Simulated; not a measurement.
# Timings for C3H5BN2S: r²SCAN, CCSD(T) and more

C3H5BN2S (SMILES Bn1cc(S)cn1) has 12 atoms, and is taken here as neutral and with spin multiplicity 1. A run at the CCSD(T)/def2-SVP level (127 basis functions) needed 21 s, on 2 threads of an Intel Xeon Platinum 8259CL (Cascade Lake).

Neighbour distances include: C–S 1.77 Å, N–N 1.38 Å, C–N 1.31 to 1.39 Å, C–C 1.37 to 1.44 Å. Single points, run with an electronic-structure code. Each run used 2 threads of an Intel Xeon Platinum 8259CL (Cascade Lake).

| Method | Basis | Energy (hartree) | Correlation energy (hartree) | Wall time | Notes |
| --- | --- | --- | --- | --- | --- |
| MP2 | def2-TZVPP (298 functions) | −648.86307 | −1.14633 | 14 s | 11 frozen orbitals |
| CCSD(T) | def2-SVP (127 functions) | −648.31181 | −1.01468 | 21 s | 11 frozen orbitals |

No cost ratio is given, since the runs differ in settings.

Another geometry was used too. Neighbour distances include: C–S 1.75 Å, N–N 1.35 Å, C–N 1.30 to 1.37 Å, C–C 1.37 to 1.42 Å. Single point, run with an electronic-structure code. Settings: def2-SVP (127 functions); no search from other starts. r²SCAN-D4 took 2.7 s on 2 threads of an Intel Xeon Platinum 8259CL (Cascade Lake). Result: energy −649.37613 hartree, HOMO–LUMO gap 3.42 eV.

The CCSD(T)/def2-SVP run was launched with `dft run input.yaml --threads 2 --pin off --max-ram 5220MiB --events-out events.jsonl --progress --plain --runs-dir runs`.

Times are wall-clock times, each measured once on a shared host, where other jobs can slow it. The times of the program are those of a development build of December 2026. Unless noted, its times include a search for a lower state from other starts. Results belong to these settings; their convergence is not shown here.
